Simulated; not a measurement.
# CH7NSn at 2 levels of theory: results, times and hardware

CH7NSn (SMILES [CH3][SnH-][NH3+]) has 10 atoms, and is taken here as neutral and with spin multiplicity 3, which need not be its ground state. A run at the PBE0/def2-TZVPD level (193 basis functions) needed 6.6 s, on 2 threads of an Arm Neoverse V2. Every run below took under ten seconds.

Neighbour distances include: Sn–N 2.44 Å, Sn–C 2.25 Å, Sn–H 1.81 Å, N–H 1.03 Å. Single point, run with an electronic-structure code. Settings: def2-TZVPD (193 functions); unrestricted; core potential. PBE0 took 6.6 s on 2 threads of an Arm Neoverse V2. Result: energy −311.18895 hartree.

Another geometry was used too. Neighbour distances include: Sn–N 2.47 Å, Sn–C 2.26 Å, Sn–H 1.81 Å, N–H 1.01 Å. Single point, run with an electronic-structure code. Settings: def2-SVP (89 functions); unrestricted; no search from other starts; core potential. r²SCAN-D4 took 2.6 s on 2 threads of an Arm Neoverse V2. Result: energy −311.19848 hartree.

The PBE0/def2-TZVPD run was launched with `dft run input.yaml --threads 2 --pin off --max-ram 4350MiB --events-out events.jsonl --progress --plain --runs-dir runs`.

Each time is the wall time of a single run on a host shared with other jobs, which makes it rough. The times of the program are those of a development build of December 2026. Unless noted, its times include a search for a lower state from other starts. Results belong to these settings; their convergence is not shown here.
